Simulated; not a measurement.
Timings for CH10AlBSi2: PBE, CCSD(T) and more

CH10AlBSi2 has 15 atoms, and is taken here as neutral and with spin multiplicity 1. A run at the CCSD(T)/def2-TZVPP level (328 basis functions) needed 17 min, on 4 threads of an Arm Neoverse V2.

Neighbour distances include: Si–Si 2.34 Å, Al–Si 2.73 Å, Si–C 1.87 Å, B–Si 1.86 Å. Single points, run with an electronic-structure code. Each one ran with 4 threads of an Arm Neoverse V2.

Method     Basis                       Energy (hartree)  Correlation energy (hartree)  HOMO–LUMO gap (eV)  Dipole (D)  Wall time  Notes
PBE-D4     def2-TZVPP (328 functions)  −889.86131        –                             3.03                1.82        3.6 s      also forces
r²SCAN-D4  def2-TZVPP (328 functions)  −890.27704        –                             3.36                1.85        7.0 s      also forces
PBE0-D4    def2-TZVPP (328 functions)  −889.96062        –                             4.70                –           4.8 s
ωB97M-V    def2-TZVPP (328 functions)  −890.27412        –                             8.39                1.90        18 s       also forces
ωB97X-V    def2-TZVPP (328 functions)  −890.24927        –                             8.75                –           12 s
B2PLYP     def2-TZVPP (328 functions)  −889.95853        –                             –                   –           8.5 s      17 frozen orbitals
MP2        def2-QZVPP (624 functions)  −888.86216        −0.67913                      –                   –           41 s       17 frozen orbitals
CCSD(T)    def2-TZVPP (328 functions)  −888.89982        −0.74461                      –                   –           17 min     17 frozen orbitals

At the same numerical settings on the same kind of machine, r²SCAN-D4/def2-TZVPP took about 1.9 times as long as PBE-D4/def2-TZVPP, and ωB97M-V/def2-TZVPP about 4.9 times. No ratio to PBE-D4/def2-TZVPP is drawn for the other higher levels, since the runs differ in settings.

The CCSD(T)/def2-TZVPP run was launched with:
    dft run in.yaml --threads 4 --pin off --events-out ev --progress --plain --max-ram 10444MiB

Each time is the wall time of a single run on a shared host, where other jobs can slow it. The times of the program are those of a development build of December 2026. Unless noted, its times include a search for a lower state from other starts. The results hold for the settings shown, and need not be converged.
